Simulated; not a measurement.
# Rb3Br2Cl at 5 levels of theory: results, times and hardware

The system is a crystal of composition Rb3Br2Cl. A run at the HSE06 level (6 atoms, 4×4×4 k mesh) took 5.0 min, on 4 threads of an Arm Neoverse N1. Every run below took under ten minutes.

Cell: 6 atoms, space group I4/mmm, edges of 10.779 Å, angles of 154.1°, 154.1° and 36.9°, 39.75 Å³ per atom. Single points with forces, stress and bands on a path, run with an electronic-structure code. Settings: no spin polarisation. Hardware for each run: 4 threads of an Arm Neoverse N1.
- PBE (plane waves to 420 eV with PAW; 8×8×8 mesh): 19 s; gap 4.40 eV, pressure 0.6 GPa, largest force 0.008 eV/Å
- r²SCAN (plane waves to 500 eV with PAW; 8×8×8 mesh): 31 s; gap 4.99 eV, pressure 0.0 GPa, largest force 0.003 eV/Å
- HSE06 (plane waves to 420 eV with PAW; 4×4×4 mesh): 5.0 min; gap 5.56 eV, pressure 0.3 GPa, largest force 0.012 eV/Å
- PBE0 (plane waves to 420 eV with PAW; 4×4×4 mesh): 5.1 min; gap 6.28 eV, pressure 0.3 GPa, largest force 0.011 eV/Å

No ratio to PBE is drawn for r²SCAN, HSE06 or PBE0, since the runs differ in settings.

Starting cell: 6 atoms, space group I4/mmm, edges of 10.920 Å, angles of 154.1°, 154.1° and 37°, 41.34 Å³ per atom. Relaxations of cell and atoms, run with an electronic-structure code. Settings: a 6×6×6 k mesh; no spin polarisation. Hardware for each run: 4 threads of an Arm Neoverse N1.
- LDA (plane waves to 420 eV with PAW): 38 s; relaxed volume 35.56 Å³/atom, gap 4.24 eV
- r²SCAN (plane waves to 500 eV with PAW): 49 s; relaxed volume 39.75 Å³/atom, gap 4.99 eV

No ratio is drawn from the two times, since the runs differ in settings.

The HSE06 run was launched with `dft run input.yaml --threads 4 --pin off --max-ram 5529MiB --backend cpu --events-out ev --progress --plain --runs-dir out`.

Each time is the wall time of a single run on a shared host, where other jobs can slow it. The times of the program are those of a development build of December 2026. Gaps are read on the k mesh, which can miss the band edges. The results hold for the settings shown, and need not be converged.
